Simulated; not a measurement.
# What r²SCAN and CCSD(T) cost for C4H3BrCl2O

C4H3BrCl2O (SMILES CC(=O)C(Br)=C(Cl)Cl) has 11 atoms, and is taken here as neutral and with spin multiplicity 1. A run at the CCSD(T)/def2-SVP level (153 basis functions) needed 41 s, on 4 threads of an Arm Neoverse V2. Every run below took under a minute.

Neighbour distances include: C–Br 1.91 Å, C–Cl 1.72 to 1.73 Å, C–O 1.21 Å, C–C 1.36 to 1.52 Å. Single points, computed with an electronic-structure code. Each one ran with 4 threads of an Arm Neoverse V2.

| Method | Basis | Energy (hartree) | Correlation energy (hartree) | Wall time | Notes |
| --- | --- | --- | --- | --- | --- |
| MP2 | def2-TZVPP (329 functions) | −3721.08406 | −1.53142 | 11 s | 24 frozen orbitals |
| CCSD(T) | def2-SVP (153 functions) | −3719.96013 | −1.30422 | 41 s | 24 frozen orbitals |

No cost ratio is given, since the runs differ in settings.

Another geometry was used too. Neighbour distances include: C–Br 1.89 Å, C–Cl 1.70 to 1.71 Å, C–O 1.21 Å, C–C 1.35 to 1.50 Å. Single point, run with an electronic-structure code. Settings: def2-SVP (153 functions); no search from other starts. r²SCAN-D4 took 2.5 s on 4 threads of an Arm Neoverse V2. Result: energy −3723.01472 hartree.

The CCSD(T)/def2-SVP run was launched with `dft run input.yaml --threads 4 --pin off --max-ram 7830MiB --events-out events.jsonl --progress --plain --runs-dir runs`.

Times are wall-clock times, each measured once on a shared host, where other jobs can slow it. The program was a development build of December 2026, and later builds may differ in speed. Unless noted, its times include a search for a lower state from other starts. The results hold for the settings shown, and need not be converged.
